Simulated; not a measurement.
# How long does CCSD(T) take for C3H6F3NSi2?

C3H6F3NSi2 (SMILES C#C[SiH](N[SiH3])C(F)(F)F) has 15 atoms, and is taken here as neutral and with spin multiplicity 1. A run at the CCSD(T)/def2-SVP level (164 basis functions) took 3.4 min, on 2 threads of an Intel Xeon at 2.5 GHz (Skylake/Cascade Lake). Every run below took under five minutes.

Neighbour distances include: Si–N 1.72 to 1.76 Å, Si–C 1.83 to 1.93 Å, C–F 1.35 Å, C–C 1.22 Å. Single points, computed with an electronic-structure code. Each one ran with 2 threads of an Intel Xeon at 2.5 GHz (Skylake/Cascade Lake).
- MP2 (def2-TZVPP, 385 functions; 17 frozen orbitals): 60 s; energy −1049.61255 hartree, correlation energy −1.64899 hartree
- CCSD(T) (def2-SVP, 164 functions; 17 frozen orbitals): 3.4 min; energy −1048.55909 hartree, correlation energy −1.38099 hartree

No ratio is drawn from the two times, since the runs differ in settings.

Another geometry was used too. Neighbour distances include: Si–N 1.71 to 1.76 Å, Si–C 1.85 to 1.94 Å, C–F 1.35 Å, C–C 1.20 Å. Single point, computed with an electronic-structure code. Settings: def2-SVP (164 functions); no search from other starts. r²SCAN-D4 took 7.2 s on 2 threads of an Intel Xeon at 2.5 GHz (Skylake/Cascade Lake). Result: energy −1050.36045 hartree, HOMO–LUMO gap 5.51 eV.

The CCSD(T)/def2-SVP run was launched with `dft run input.yaml --threads 2 --pin off --max-ram 5220MiB --events-out events.jsonl --progress --plain --runs-dir runs`.

Times are wall-clock times, each measured once on a host shared with other jobs, which makes it rough. The times of the program are those of a development build of December 2026. Unless noted, its times include a search for a lower state from other starts. The results hold for the settings shown, and need not be converged.
